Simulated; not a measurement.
The cost of calculations on CH7LiOSi2

CH7LiOSi2 (SMILES [Li][O][SiH2]C[SiH3]) has 12 atoms, and is taken here as neutral and with spin multiplicity 1. A run at the CCSD(T)/def2-SVP level (108 basis functions) finished in 8.1 s, on 2 threads of an Intel Xeon at 2.7 GHz. Every run below took under a minute.

Neighbour distances include: Si–O 1.62 Å, Si–C 1.87 to 1.89 Å, Li–O 1.61 Å, Si–H 1.50 to 1.51 Å. Single points, run with an electronic-structure code. Hardware for each run: 2 threads of an Intel Xeon at 2.7 GHz.

Method   Basis                       Energy (hartree)  Correlation energy (hartree)  HOMO–LUMO gap (eV)  Dipole (D)  Wall time  Notes
PBE0     def2-TZVPD (243 functions)  −703.81186        –                             5.65                8.16        10 s       also forces
MP2      def2-TZVPP (263 functions)  −703.00850        −0.71435                      –                   –           6.3 s      12 frozen orbitals
CCSD(T)  def2-SVP (108 functions)    −702.55265        −0.61205                      –                   –           8.1 s      12 frozen orbitals

No ratio to PBE0/def2-TZVPD is drawn for MP2/def2-TZVPP or CCSD(T)/def2-SVP, since the runs differ in settings.

Another geometry was used too. Neighbour distances include: Si–O 1.59 Å, Si–C 1.88 to 1.91 Å, Li–O 1.60 Å, Si–H 1.47 Å. Single point, computed with an electronic-structure code. Settings: def2-SVP (108 functions); no search from other starts. r²SCAN-D4 took 2.7 s on 2 threads of an Intel Xeon at 2.7 GHz. Result: energy −703.73721 hartree.

The CCSD(T)/def2-SVP run was launched with:
    dft run input.yaml --threads 2 --pin off --max-ram 4350MiB --events-out events.jsonl --progress --plain --runs-dir runs

Each time is the wall time of a single run on a shared host, where other jobs can slow it. The program was a development build of December 2026, and later builds may differ in speed. Unless noted, its times include a search for a lower state from other starts. The results hold for the settings shown, and need not be converged.
